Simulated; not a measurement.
What PBE and r²SCAN cost for Zr2Ge

The system is a crystal of composition Zr2Ge. A run at the r²SCAN level (9 atoms, 6×6×8 k mesh) needed 96 s, on 1 thread of an Arm Neoverse V2. Every run below took under ten minutes.

Cell: 9 atoms, space group P-62m, edges of 7.469, 7.469 and 3.808 Å, angles of 90°, 90° and 120°, 20.44 Å³ per atom. Single points with forces and stress, computed with an electronic-structure code. Settings: a 6×6×8 k mesh; no spin polarisation. Each run used 1 thread of an Arm Neoverse V2.

Method  Basis        Gap (eV)  Pressure (GPa)  Largest force (eV/Å)  Wall time  Notes
PBE     PAW, 420 eV  none      0.0             0.002                 5.9 min    also bands on a path, DOS, Bader charges, populations and fields on a grid
r²SCAN  PAW, 500 eV  none      −0.7            0.061                 96 s

No cost ratio is given, since the runs differ in settings.

The r²SCAN run was launched with:
    dft run input.yaml --threads 1 --pin off --max-ram 2560MiB --backend cpu --events-out ev --progress --plain --runs-dir out

Each time is the wall time of a single run on a shared host, where other jobs can slow it. The times of the program are those of a development build of December 2026. Results belong to these settings; their convergence is not shown here.
